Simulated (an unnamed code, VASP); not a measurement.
# TlInBr4: results and run times by method

The system is a crystal of composition TlInBr4. A relaxation of cell and atoms at the r²SCAN+rVV10 level (6 atoms, 4×4×4 k mesh) took 2.5 min in the unnamed code, on 2 threads of an Arm Neoverse V2.

Starting cell: 6 atoms, space group I4, edges of 6.902 Å, angles of 117.4°, 117.4° and 94.6°, 40.14 Å³ per atom. Relaxation of cell and atoms, computed with the unnamed code. Further output: fields on a grid. Settings: plane waves to 500 eV with PAW; a 4×4×4 k mesh; no spin polarisation. r²SCAN+rVV10 took 2.5 min on 2 threads of an Arm Neoverse V2. Result: relaxed volume 38.38 Å³/atom, gap 1.80 eV.

The cell is the same as at the start above. Single point with forces and stress, computed with VASP 6.6.1. Settings: plane waves to 500 eV with PAW (Br, In_d, Tl_d); a 6×6×6 k mesh; no spin polarisation; PBEsol. Result: gap 1.44 eV, pressure 0.0 GPa, largest force 0.007 eV/Å.

The r²SCAN+rVV10 run was launched with `dft run input.yaml --threads 2 --pin off --max-ram 2211MiB --backend cpu --events-out ev --progress --plain --runs-dir out`.

Each time is the wall time of a single run on a host shared with other jobs, which makes it rough. The times of the unnamed code are those of a development build of December 2026. Gaps are read on the k mesh, which can miss the band edges. The results hold for the settings shown, and need not be converged.
